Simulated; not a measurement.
# The cost of calculations on Re3

Re3 has 3 atoms, and is taken here with a charge of −1 and with spin multiplicity 5, which need not be its ground state. A run at the RPA@PBE/def2-TZVPD level (129 basis functions) took 14 s, on 4 threads of an Intel Xeon at 2.5 GHz, building on an earlier run. Every run below took under five minutes.

Neighbour distances: Re–Re 2.19 to 2.77 Å. Single points, computed with an electronic-structure code. Settings: def2-TZVPD (129 functions); unrestricted; no search from other starts; core potential; started from an earlier run. Each one ran with 4 threads of an Intel Xeon at 2.5 GHz.

| Method | Energy (hartree) | Correlation energy (hartree) | Wall time | Notes |
| --- | --- | --- | --- | --- |
| LDA | −234.46295 | – | 4.2 s |  |
| PBE-D4 | −234.94403 | – | 9.5 s |  |
| r²SCAN-D4 | −234.89055 | – | 34 s |  |
| CAM-B3LYP-D4 | −234.53337 | – | 39 s |  |
| LC-ωPBE | −234.68122 | – | 30 s |  |
| r²SCAN0-D4 | −234.66997 | – | 1.7 min |  |
| PBE-QIDH | −234.24326 | – | 30 s | no frozen orbitals |
| RPA@PBE | −233.97608 | −1.79436 | 14 s | no frozen orbitals |

No ratio to PBE-D4 is drawn for the higher levels, because of a start from an earlier run. The highest filled level lies above zero in at least one run, where the extra charge is then held only by the finite basis. ⟨S²⟩ of the unrestricted determinant reaches 9.41, against 6.00 for a pure spin state.

The RPA@PBE run was launched with `dft run in.yaml --threads 4 --pin off --events-out ev --progress --plain --max-ram 3916MiB`.

Times are wall-clock times, each measured once on a shared host, where other jobs can slow it. The program was a development build of December 2026, and later builds may differ in speed. The results hold for the settings shown, and need not be converged.
